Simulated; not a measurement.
# How long does r²SCAN take for Au36?

The system is a slab of composition Au36. A run at the r²SCAN level (36 atoms, 4×4×1 k mesh) finished in 3.0 min, on 4 threads of an AMD EPYC 9R45 (Zen 5). Every run below took under five minutes.

Cell: 36 atoms, edges of 8.655, 8.655 and 23.567 Å, angles of 90°, 90° and 60°. Single points with forces, run with an electronic-structure code. Settings: a 4×4×1 k mesh; no spin polarisation. Each one ran with 4 threads of an AMD EPYC 9R45 (Zen 5).
- PBE (plane waves to 420 eV with PAW): 79 s; no gap, largest force 0.399 eV/Å
- PBEsol (plane waves to 420 eV with PAW): 92 s; no gap, largest force 0.206 eV/Å
- r²SCAN (plane waves to 500 eV with PAW): 3.0 min; no gap, largest force 0.220 eV/Å

No ratio to PBE is drawn for r²SCAN, since the runs differ in settings.

The r²SCAN run was launched with `dft run input.yaml --threads 4 --pin off --max-ram 8192MiB --backend cpu --events-out ev --progress --plain --runs-dir out`.

Times are wall-clock times, each measured once on a shared host, where other jobs can slow it. The program was a development build of December 2026, and later builds may differ in speed. Results belong to these settings; their convergence is not shown here.
